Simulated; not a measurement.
Timings for GeH3OCl: LDA and B3LYP

GeH3OCl has 6 atoms, and is taken here as neutral and with spin multiplicity 1. A geometry optimisation at the B3LYP/def2-SVP level (79 basis functions) finished in 89 s, on 1 thread of an Arm Neoverse V2.

Neighbour distances at the start: Ge–Cl 2.22 Å, Ge–O 1.80 Å, O–H 0.97 Å, H–H 0.72 Å. No bond of normal length joins GeHOCl and H2, which come within 2.75 Å. Geometry optimisation, run with an electronic-structure code. Settings: def2-SVP (79 functions). B3LYP took 89 s on 1 thread of an Arm Neoverse V2. Result: energy −2613.86466 hartree, dipole 3.30 D.

Neighbour distances at the start: Ge–Cl 2.18 Å, Ge–O 1.78 Å, O–H 0.98 Å, H–H 0.73 Å. No bond of normal length joins GeHOCl and H2, which come within 2.75 Å. Geometry optimisation, computed with an electronic-structure code. Settings: def2-SVP (79 functions). LDA took 29 s on 1 thread of an Intel Xeon Platinum 8488C (Sapphire Rapids). Result: energy −2608.58206 hartree, dipole 3.03 D.

The B3LYP run was launched with:
    dft run input.yaml --threads 1 --pin off --max-ram 2048MiB --backend cpu --events-out ev --progress --plain --runs-dir out

Times are wall-clock times, each measured once on a shared host, where other jobs can slow it. The program was a development build of December 2026, and later builds may differ in speed. Unless noted, its times include a search for a lower state from other starts. The results hold for the settings shown, and need not be converged.
